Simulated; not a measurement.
# BNS: results and run times by method

BNS has 3 atoms, and is taken here as neutral and with spin multiplicity 1. A run at the PBE0/def2-TZVPD level (120 basis functions) took 2.6 s, on 1 thread of an Arm Neoverse V1. Every run below took under ten seconds.

Neighbour distances: B–S 1.69 Å, B–N 1.27 Å. Single points, computed with an electronic-structure code. Hardware for each run: 1 thread of an Arm Neoverse V1.
- r²SCAN-D4 (def2-SVP, 46 functions; no search from other starts): 0.97 s; energy −477.39478 hartree
- HF (STO-3G, 19 functions): 0.53 s; energy −471.12614 hartree

No cost ratio is given, since the runs differ in settings.

Another geometry was used too. Neighbour distances: B–S 1.66 Å, B–N 1.33 Å. Single point with forces, run with an electronic-structure code. Settings: def2-TZVPD (120 functions). PBE0 took 2.6 s on 1 thread of an Arm Neoverse V1. Result: energy −477.46974 hartree, HOMO–LUMO gap 1.65 eV, dipole 1.89 D.

The PBE0/def2-TZVPD run was launched with `dft run input.yaml --threads 1 --pin off --max-ram 2610MiB --events-out events.jsonl --progress --plain --runs-dir runs`.

Times are wall-clock times, each measured once on a host shared with other jobs, which makes it rough. The times of the program are those of a development build of December 2026. Unless noted, its times include a search for a lower state from other starts. Results belong to these settings; their convergence is not shown here.
